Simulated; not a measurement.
# How long does r²SCAN take for Si2NH3BrF?

Si2NH3BrF (SMILES F[Si](Br)=N[SiH3]) has 8 atoms, and is taken here as neutral and with spin multiplicity 1. A run at the r²SCAN-D4/def2-SVP level (111 basis functions) took 4.2 s, on 2 threads of an Arm Neoverse N1.

Neighbour distances: Si–Br 2.18 Å, Si–F 1.59 Å, Si–N 1.60 to 1.73 Å, Si–H 1.46 to 1.47 Å. Single points, computed with an electronic-structure code. Hardware for each run: 2 threads of an Arm Neoverse N1.

| Method | Basis | Energy (hartree) | Wall time | Notes |
| --- | --- | --- | --- | --- |
| r²SCAN-D4 | def2-SVP (111 functions) | −3308.88670 | 4.2 s | no search from other starts |
| HF | STO-3G (49 functions) | −3269.40629 | 0.47 s |  |

No ratio is drawn from the two times, since the runs differ in settings.

The r²SCAN-D4/def2-SVP run was launched with `dft run input.yaml --threads 2 --pin off --max-ram 4350MiB --events-out events.jsonl --progress --plain --runs-dir runs`.

Each time is the wall time of a single run on a host shared with other jobs, which makes it rough. The times of the program are those of a development build of December 2026. Unless noted, its times include a search for a lower state from other starts. The results hold for the settings shown, and need not be converged.
